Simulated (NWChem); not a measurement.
Re2O7: results and run times by method

Re2O7 has 9 atoms, and is taken here as neutral and with spin multiplicity 1. A run at the MP2/def2-SVP level (162 basis functions) took 15 min in NWChem, on 1 thread of an AMD EPYC (Zen 3).

Neighbour distances: Re–Re 3.73 Å, Re–O 1.69 to 1.87 Å. Single points with forces, run with NWChem 7.3.0. Settings: core potential.

Method  Basis                      Energy (hartree)  Correlation energy (hartree)  HOMO–LUMO gap (eV)  Dipole (D)  Wall time  Hardware                                             Notes
SVWN5   def2-SVP (162 functions)   −679.18728        –                             –                   –           1.9 min    1 thread, AMD EPYC 9R45 (Zen 5)
HF      def2-TZVP (297 functions)  −679.37794        –                             13.78               0.01        14 min     1 thread, Intel Xeon Platinum 8259CL (Cascade Lake)
PBE0    def2-SVP (162 functions)   −682.40044        –                             –                   –           66 s       1 thread, Intel Xeon 6975P-C (Granite Rapids)
MP2     def2-SVP (162 functions)   −680.96903        −2.33251                      –                   –           15 min     1 thread, AMD EPYC (Zen 3)                           7 frozen orbitals

No ratio to SVWN5/def2-SVP is drawn for PBE0/def2-SVP or MP2/def2-SVP, since the runs differ in hardware and settings.

The MP2/def2-SVP run was launched with:
    nwchem o7re2.nw > o7re2.out

Times are wall-clock times, each measured once on a shared host, where other jobs can slow it. The results hold for the settings shown, and need not be converged.
